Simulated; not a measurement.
# How long does MP2 take for Pb3S7?

Pb3S7 has 10 atoms, and is taken here with a charge of −1 and with spin multiplicity 2. A run at the MP2/def2-SVPD level (285 basis functions) needed 67 s, on 4 threads of an Arm Neoverse V1, building on an earlier run.

Neighbour distances: Pb–S 2.56 to 2.85 Å, S–S 2.00 to 2.13 Å. Single points, computed with an electronic-structure code. Settings: unrestricted; no search from other starts; core potential; started from an earlier run. Each one ran with 4 threads of an Arm Neoverse V1.

| Method | Basis | Energy (hartree) | Correlation energy (hartree) | Wall time | Notes |
| --- | --- | --- | --- | --- | --- |
| PBE-D4 | def2-SVPD (285 functions) | −3364.49146 | – | 30 s |  |
| r²SCAN-D4 | def2-SVP (204 functions) | −3365.59797 | – | 41 s |  |
| PBE0-D4 | def2-SVPD (285 functions) | −3364.59514 | – | 56 s |  |
| MP2 | def2-SVPD (285 functions) | −3358.98889 | −1.29404 | 67 s | 47 frozen orbitals |

No ratio to PBE-D4/def2-SVPD is drawn for r²SCAN-D4/def2-SVP, PBE0-D4/def2-SVPD or MP2/def2-SVPD, because of different settings or a start from an earlier run.

The MP2/def2-SVPD run was launched with `dft run in.yaml --threads 4 --pin off --events-out ev --progress --plain --max-ram 6963MiB`.

Times are wall-clock times, each measured once on a shared host, where other jobs can slow it. The program was a development build of December 2026, and later builds may differ in speed. The results hold for the settings shown, and need not be converged.
